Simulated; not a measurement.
The cost of calculations on C5H3FN2

C5H3FN2 (SMILES C#Cn1ccc(F)n1) has 11 atoms, and is taken here as neutral and with spin multiplicity 1. A run at the r²SCAN-D4/def2-SVP level (127 basis functions) took 2.0 s, on 2 threads of an Arm Neoverse V2. Every run below took under ten seconds.

Neighbour distances include: C–F 1.33 Å, N–N 1.34 Å, C–N 1.31 to 1.36 Å, C–C 1.20 to 1.41 Å. Single points, computed with an electronic-structure code. Each one ran with 2 threads of an Arm Neoverse V2.

Method     Basis                     Energy (hartree)  HOMO–LUMO gap (eV)  Wall time  Notes
r²SCAN-D4  def2-SVP (127 functions)  −401.05031        4.84                2.0 s      no search from other starts
HF         STO-3G (43 functions)     −394.14180        –                   0.20 s

No ratio is drawn from the two times, since the runs differ in settings.

The r²SCAN-D4/def2-SVP run was launched with:
    dft run input.yaml --threads 2 --pin off --max-ram 5220MiB --events-out events.jsonl --progress --plain --runs-dir runs

Each time is the wall time of a single run on a shared host, where other jobs can slow it. The program was a development build of December 2026, and later builds may differ in speed. Unless noted, its times include a search for a lower state from other starts. Results belong to these settings; their convergence is not shown here.
